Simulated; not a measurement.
# Timings for CH3AlFGe: HF and r²SCAN

CH3AlFGe (SMILES [CH3][Al][Ge][F]) has 7 atoms, and is taken here as neutral and with spin multiplicity 2. A run at the r²SCAN-D4/def2-SVP level (93 basis functions) finished in 4.2 s, on 2 threads of an Intel Xeon Platinum 8375C (Ice Lake). Every run below took under ten seconds.

Neighbour distances: Al–Ge 2.41 Å, Ge–F 1.92 Å, Al–C 2.00 Å, C–H 1.10 Å. Single points, run with an electronic-structure code. Settings: unrestricted. Hardware for each run: 2 threads of an Intel Xeon Platinum 8375C (Ice Lake).

| Method | Basis | Energy (hartree) | Wall time | Notes |
| --- | --- | --- | --- | --- |
| r²SCAN-D4 | def2-SVP (93 functions) | −2458.63024 | 4.2 s | no search from other starts |
| HF | STO-3G (40 functions) | −2427.86678 | 1.2 s |  |

No ratio is drawn from the two times, since the runs differ in settings.

The r²SCAN-D4/def2-SVP run was launched with `dft run input.yaml --threads 2 --pin off --max-ram 4350MiB --events-out events.jsonl --progress --plain --runs-dir runs`.

Times are wall-clock times, each measured once on a host shared with other jobs, which makes it rough. The program was a development build of December 2026, and later builds may differ in speed. Unless noted, its times include a search for a lower state from other starts. Results belong to these settings; their convergence is not shown here.
